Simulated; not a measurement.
How long does PBE0 take for NaZn4As3?

The system is a crystal of composition NaZn4As3. A run at the PBE0 level (8 atoms, 4×4×4 k mesh) needed 3.6 min, on 2 threads of an Arm Neoverse V2.

Starting cell: 8 atoms, space group R-3m, edges of 11.215 Å, angles of 21.4°, 20.61 Å³ per atom. Relaxations of cell and atoms, run with an electronic-structure code. Settings: no spin polarisation.

Method  Basis                         k mesh    Relaxed volume (Å³/atom)  Gap (eV)  Wall time  Hardware
PBE     PAW, 420 eV                   12×12×12  20.99                     none      14 min     1 thread, Arm Neoverse V1
r²SCAN  PAW (an earlier set), 500 eV  6×6×6     20.20                     0.42      1.7 min    2 threads, Arm Neoverse V2

No cost ratio is given, since the runs differ in hardware and settings.

Another cell: 8 atoms, space group R-3m, edges of 11.170 Å, angles of 21.3°, 20.20 Å³ per atom. Single point with forces, stress, DOS, Bader charges, populations and fields on a grid, computed with an electronic-structure code. Settings: plane waves to 420 eV with PAW (an earlier set); a 4×4×4 k mesh; no spin polarisation. PBE0 took 3.6 min on 2 threads of an Arm Neoverse V2. Result: gap 1.44 eV, pressure 1.2 GPa, largest force 0.067 eV/Å.

The PBE0 run was launched with:
    dft run input.yaml --threads 2 --pin off --max-ram 5632MiB --backend cpu --events-out ev --progress --plain --runs-dir out

Each time is the wall time of a single run on a host shared with other jobs, which makes it rough. The times of the program are those of a development build of December 2026. Gaps are read on the k mesh, which can miss the band edges. The results hold for the settings shown, and need not be converged.
